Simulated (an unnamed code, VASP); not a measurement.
# What r²SCAN cost for NaTl

The system is a crystal of composition NaTl. A relaxation of cell and atoms at the r²SCAN level (2 atoms, 10×10×10 k mesh) needed 48 s in the unnamed code, on 1 thread of an Arm Neoverse V1.

Starting cell: 2 atoms, space group Pm-3m, edges of 3.993 Å, angles of 90°, 31.83 Å³ per atom. Relaxation of cell and atoms, computed with the unnamed code. Further output: fields on a grid. Settings: plane waves to 500 eV with PAW; a 10×10×10 k mesh; no spin polarisation. r²SCAN took 48 s on 1 thread of an Arm Neoverse V1. Result: relaxed volume 26.99 Å³/atom, no gap.

Another cell: 2 atoms, space group Pm-3m, edges of 3.800 Å, angles of 90°, 27.44 Å³ per atom. Single point, computed with VASP 6.6.1. Settings: plane waves to 500 eV with PAW (Na_pv, Tl_d); a 5×5×5 k mesh; no spin polarisation; PBE. Result: no gap, pressure 0.4 GPa.

A busy host probably lengthened the run of PBE.

The r²SCAN run was launched with `dft run input.yaml --threads 1 --pin off --max-ram 2048MiB --backend cpu --events-out ev --progress --plain --runs-dir out`.

Times are wall-clock times, each measured once on a shared host, where other jobs can slow it. The unnamed code was a development build of December 2026, and later builds may differ in speed. The results hold for the settings shown, and need not be converged.
